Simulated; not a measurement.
# What r²SCAN and CCSD(T) cost for CHClISi

CHClISi (SMILES Cl[Si][CH]I) has 5 atoms, and is taken here as neutral and with spin multiplicity 2. A run at the CCSD(T)/def2-SVP level (81 basis functions) finished in 32 s, on 1 thread of an Arm Neoverse V2.

Neighbour distances: C–I 2.10 Å, Si–Cl 2.13 Å, Si–C 1.88 Å, C–H 1.11 Å. Single points, run with an electronic-structure code. Settings: unrestricted; core potential. Hardware for each run: 1 thread of an Arm Neoverse V2.
- PBE0 (def2-TZVPD, 194 functions; also forces): 25 s; energy −1085.79979 hartree, dipole 1.84 D
- MP2 (def2-TZVPP, 179 functions; 15 frozen orbitals): 47 s; energy −1084.46481 hartree, correlation energy −0.91502 hartree
- CCSD(T) (def2-SVP, 81 functions; 15 frozen orbitals): 32 s; energy −1083.73201 hartree, correlation energy −0.49833 hartree

No ratio to PBE0/def2-TZVPD is drawn for MP2/def2-TZVPP or CCSD(T)/def2-SVP, since the runs differ in settings.

Another geometry was used too. Neighbour distances: C–I 2.12 Å, Si–Cl 2.05 Å, Si–C 1.82 Å, C–H 1.09 Å. Single point, run with an electronic-structure code. Settings: def2-SVP (81 functions); unrestricted; no search from other starts; core potential. r²SCAN-D4 took 6.3 s on 1 thread of an Arm Neoverse V2. Result: energy −1085.82557 hartree.

The CCSD(T)/def2-SVP run was launched with `dft run input.yaml --threads 1 --pin off --max-ram 2610MiB --events-out events.jsonl --progress --plain --runs-dir runs`.

Times are wall-clock times, each measured once on a host shared with other jobs, which makes it rough. The program was a development build of December 2026, and later builds may differ in speed. Unless noted, its times include a search for a lower state from other starts. The results hold for the settings shown, and need not be converged.
